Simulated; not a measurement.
# Li4S: results and run times by method

Li4S has 5 atoms, and is taken here with a charge of +1 and with spin multiplicity 2. A run at the CCSD(T)/def2-TZVPP level (118 basis functions) needed 11 s, on 4 threads of an Arm Neoverse V2, building on an earlier run.

Neighbour distances: Li–S 2.09 to 2.21 Å, Li–Li 2.61 to 3.04 Å. Single points, computed with an electronic-structure code. Settings: unrestricted. Hardware for each run: 4 threads of an Arm Neoverse V2.

| Method | Basis | Energy (hartree) | Correlation energy (hartree) | Wall time | Notes |
| --- | --- | --- | --- | --- | --- |
| PBE-D4 | def2-TZVP (93 functions) | −427.93502 | – | 1.0 s | no search from other starts; started from an earlier run |
| r²SCAN-D4 | def2-TZVP (93 functions) | −428.15600 | – | 2.1 s | no search from other starts; started from an earlier run |
| PBE0-D4 | def2-TZVP (93 functions) | −427.98615 | – | 1.1 s |  |
| CCSD(T) | def2-TZVPP (118 functions) | −427.66382 | −0.36548 | 11 s | 5 frozen orbitals; no search from other starts; started from an earlier run |

No ratio to PBE-D4/def2-TZVP is drawn for r²SCAN-D4/def2-TZVP, PBE0-D4/def2-TZVP or CCSD(T)/def2-TZVPP, because of different settings or a start from an earlier run.

The CCSD(T)/def2-TZVPP run was launched with `dft run in.yaml --threads 4 --pin off --events-out ev --progress --plain --max-ram 3916MiB`.

Times are wall-clock times, each measured once on a shared host, where other jobs can slow it. The times of the program are those of a development build of December 2026. Unless noted, its times include a search for a lower state from other starts. The results hold for the settings shown, and need not be converged.
